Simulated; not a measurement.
# Timings for C7H9N: PBE, CCSD(T) and more

C7H9N has 17 atoms, and is taken here with a charge of +1 and with spin multiplicity 2. A run at the CCSD(T)/def2-TZVPP level (374 basis functions) needed 2.6 min, on one NVIDIA H100 GPU and 2 threads of an AMD EPYC 7R13 (Zen 3). Every run below took under five minutes.

Neighbour distances: C–N 1.33 Å, C–C 1.38 to 1.50 Å, C–H 1.08 to 1.09 Å. Single points, run with an electronic-structure code. Settings: unrestricted. Each one ran with one NVIDIA H100 GPU and 2 threads of an AMD EPYC 7R13 (Zen 3).

| Method | Basis | Energy (hartree) | Correlation energy (hartree) | Wall time | Notes |
| --- | --- | --- | --- | --- | --- |
| PBE-D4 | def2-TZVPP (374 functions) | −326.30632 | – | 5.5 s |  |
| r²SCAN-D4 | def2-TZVPP (374 functions) | −326.52874 | – | 13 s |  |
| B3LYP-D4 | def2-TZVPP (374 functions) | −326.74653 | – | 7.5 s |  |
| PBE0-D4 | def2-TZVPP (374 functions) | −326.33356 | – | 7.5 s |  |
| ωB97M-V | def2-TZVPP (374 functions) | −326.57090 | – | 14 s |  |
| B2PLYP | def2-TZVPP (374 functions) | −326.42133 | – | 11 s | 8 frozen orbitals |
| MP2 | def2-QZVPP (726 functions) | −325.96926 | −1.34311 | 17 s | 8 frozen orbitals |
| CCSD(T) | def2-TZVPP (374 functions) | −325.99467 | −1.38263 | 2.6 min | 8 frozen orbitals |

No ratio to PBE-D4/def2-TZVPP is drawn for the higher levels, because of different settings or searches for a lower state.

The CCSD(T)/def2-TZVPP run was launched with `dft run in.yaml --threads 2 --pin off --events-out ev --progress --plain --max-ram 31744MiB --backend cuda --devices 0, --max-vram 18GiB`.

Times are wall-clock times, each measured once on a host shared with other jobs, which makes it rough. Other jobs may have used the GPU too. The program was a development build of December 2026, and later builds may differ in speed. Unless noted, its times include a search for a lower state from other starts. Results belong to these settings; their convergence is not shown here.
